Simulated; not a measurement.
# Timings for CH3LiS2: r²SCAN, CCSD(T) and more

CH3LiS2 (SMILES [Li-]1[S]C[SH+]1) has 7 atoms, and is taken here as neutral and with spin multiplicity 1. A run at the CCSD(T)/def2-TZVP level (137 basis functions) finished in 20 s, on 1 thread of an Intel Xeon Platinum 8259CL (Cascade Lake). Every run below took under a minute.

Neighbour distances: C–S 1.82 to 1.92 Å, Li–S 2.20 to 2.43 Å, S–H 1.35 Å, C–H 1.09 Å. Single points, computed with an electronic-structure code. Each one ran with 1 thread of an Intel Xeon Platinum 8259CL (Cascade Lake).
- PBE0 (def2-TZVPD, 173 functions; also forces): 8.4 s; energy −843.55427 hartree, HOMO–LUMO gap 4.64 eV, dipole 4.68 D
- CCSD(T) (def2-TZVP, 137 functions; 11 frozen orbitals): 20 s; energy −842.83106 hartree, correlation energy −0.62891 hartree

No cost ratio is given, since the runs differ in settings.

Another geometry was used too. Neighbour distances: C–S 1.80 to 1.84 Å, Li–S 2.20 to 2.64 Å, S–H 1.33 Å, C–H 1.09 Å. Single point, run with an electronic-structure code. Settings: def2-SVP (74 functions); no search from other starts. r²SCAN-D4 took 2.4 s on 1 thread of an Intel Xeon Platinum 8259CL (Cascade Lake). Result: energy −843.48916 hartree.

The CCSD(T)/def2-TZVP run was launched with `dft run input.yaml --threads 1 --pin off --max-ram 2610MiB --events-out events.jsonl --progress --plain --runs-dir runs`.

Each time is the wall time of a single run on a shared host, where other jobs can slow it. The times of the program are those of a development build of December 2026. Unless noted, its times include a search for a lower state from other starts. Results belong to these settings; their convergence is not shown here.
